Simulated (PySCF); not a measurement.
# What revPBE and r²SCAN cost for PmNH3Cl3

PmNH3Cl3 has 8 atoms, and is taken here as neutral and with spin multiplicity 1. A run at the r²SCAN level (116 basis functions) needed 12 s in PySCF, on 2 threads of an Arm Neoverse V1, building on an earlier run. Every run below took under a minute.

Neighbour distances: Pm–Cl 2.56 Å, Pm–N 2.54 Å, N–H 1.02 Å. Single points with forces, computed with PySCF 2.14.0. Settings: Pm lcecp-1-SVP with ECP50, Cl def2-SVP, N def2-SVP, H def2-SVP (116 functions); density fitting; 4 f electrons in the core, outside the multiplicity; started from an earlier run. Each one ran with 2 threads of an Arm Neoverse V1.

| Method | Energy (hartree) | HOMO–LUMO gap (eV) | Dipole (D) | Wall time |
| --- | --- | --- | --- | --- |
| revPBE | −1470.87042 | 5.20 | 5.03 | 9.4 s |
| r²SCAN | −1471.01190 | 5.90 | 5.07 | 12 s |

No ratio is drawn from the two times, because of a start from an earlier run.

The r²SCAN run was launched with `OMP_NUM_THREADS=2 python run.py`.

Each time is the wall time of a single run on a host shared with other jobs, which makes it rough. Results belong to these settings; their convergence is not shown here.
